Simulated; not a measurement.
Timings for GaBSiH3OF: HF and r²SCAN

GaBSiH3OF has 8 atoms, and is taken here as neutral and with spin multiplicity 1. A run at the r²SCAN-D4/def2-SVP level (107 basis functions) took 0.88 s, on 2 threads of an Intel Xeon 6975P-C (Granite Rapids).

Neighbour distances: Ga–F 1.85 Å, B–Si 1.95 Å, B–O 1.19 Å, Si–H 1.46 to 1.47 Å. No bond of normal length joins BSiH3O and GaF, which come within 2.44 Å. Single points, computed with an electronic-structure code. Each one ran with 2 threads of an Intel Xeon 6975P-C (Granite Rapids).

Method     Basis                     Energy (hartree)  HOMO–LUMO gap (eV)  Wall time  Notes
r²SCAN-D4  def2-SVP (107 functions)  −2415.53115       3.82                0.88 s     no search from other starts
HF         STO-3G (45 functions)     −2384.49355       –                   0.54 s

No cost ratio is given, since the runs differ in settings.

The r²SCAN-D4/def2-SVP run was launched with:
    dft run input.yaml --threads 2 --pin off --max-ram 4350MiB --events-out events.jsonl --progress --plain --runs-dir runs

Times are wall-clock times, each measured once on a shared host, where other jobs can slow it. The program was a development build of December 2026, and later builds may differ in speed. Unless noted, its times include a search for a lower state from other starts. Results belong to these settings; their convergence is not shown here.
